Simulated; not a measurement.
# The cost of calculations on C3H9LiSi

C3H9LiSi has 14 atoms, and is taken here as neutral and with spin multiplicity 1. A run at the r²SCAN-D4/def2-SVP level (114 basis functions) needed 4.5 s, on 2 threads of an Intel Xeon at 2.5 GHz (Skylake/Cascade Lake).

Neighbour distances include: Si–C 1.86 Å, C–C 1.53 Å, Li–C 1.94 to 2.55 Å, Si–H 1.47 to 1.48 Å. Single points, computed with an electronic-structure code. Each run used 2 threads of an Intel Xeon at 2.5 GHz (Skylake/Cascade Lake).
- r²SCAN-D4 (def2-SVP, 114 functions; no search from other starts): 4.5 s; energy −416.41876 hartree
- HF (STO-3G, 38 functions): 0.62 s; energy −410.35367 hartree

No cost ratio is given, since the runs differ in settings.

The r²SCAN-D4/def2-SVP run was launched with `dft run input.yaml --threads 2 --pin off --max-ram 4350MiB --events-out events.jsonl --progress --plain --runs-dir runs`.

Times are wall-clock times, each measured once on a host shared with other jobs, which makes it rough. The program was a development build of December 2026, and later builds may differ in speed. Unless noted, its times include a search for a lower state from other starts. Results belong to these settings; their convergence is not shown here.
